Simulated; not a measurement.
Si2NH8Cl at 12 levels of theory: results, times and hardware

Si2NH8Cl has 12 atoms, and is taken here as neutral and with spin multiplicity 1. A run at the CCSD(T)/def2-TZVPP level (269 basis functions) took 75 s, on 4 threads of a virtual AMD Turin. Every run below took under five minutes.

Neighbour distances: Si–Cl 2.10 Å, Si–Si 2.33 Å, Si–H 1.48 to 1.49 Å, N–H 1.01 Å. No bond of normal length joins Si2H5Cl and NH3, which come within 2.64 Å. The geometry need not be a minimum. Single points, run with an electronic-structure code. Each run used 4 threads of a virtual AMD Turin.

Method     Basis                       Energy (hartree)  Correlation energy (hartree)  HOMO–LUMO gap (eV)  Wall time  Notes
BLYP-D4    def2-TZVPP (269 functions)  −1098.82621       –                             –                   1.6 s
PBE-D4     def2-TZVPP (269 functions)  −1098.29027       –                             –                   1.3 s
B97M-V     def2-TZVPP (269 functions)  −1098.57644       –                             –                   6.5 s
r²SCAN-D4  def2-TZVPP (269 functions)  −1098.73591       –                             –                   2.7 s
HF         STO-3G (40 functions)       −1084.21846       –                             –                   0.20 s
B3LYP-D4   def2-TZVPP (269 functions)  −1098.93452       –                             –                   2.1 s
PBE0-D4    def2-TZVPP (269 functions)  −1098.39469       –                             7.71                2.4 s
ωB97M-V    def2-TZVPP (269 functions)  −1098.74177       –                             –                   6.0 s
PBE-QIDH   def2-TZVPP (269 functions)  −1098.12774       –                             –                   4.5 s      16 frozen orbitals
MP2        def2-QZVPP (507 functions)  −1097.35287       −0.74271                      –                   17 s       16 frozen orbitals
RPA@PBE    def2-TZVPP (269 functions)  −1097.74400       −1.22579                      –                   3.4 s      16 frozen orbitals
CCSD(T)    def2-TZVPP (269 functions)  −1097.35934       −0.78272                      –                   75 s       16 frozen orbitals

With matching settings and hardware, PBE-QIDH/def2-TZVPP took about 3.5 times as long as PBE-D4/def2-TZVPP, RPA@PBE/def2-TZVPP about 2.6 times and CCSD(T)/def2-TZVPP about 57 times. No ratio to PBE-D4/def2-TZVPP is drawn for MP2/def2-QZVPP, since the runs differ in settings.

The CCSD(T)/def2-TZVPP run was launched with:
    dft run in.yaml --threads 4 --pin off --events-out ev --progress --plain --max-ram 9574MiB

Each time is the wall time of a single run on a host shared with other jobs, which makes it rough. The program was a development build of December 2026, and later builds may differ in speed. Unless noted, its times include a search for a lower state from other starts. Results belong to these settings; their convergence is not shown here.
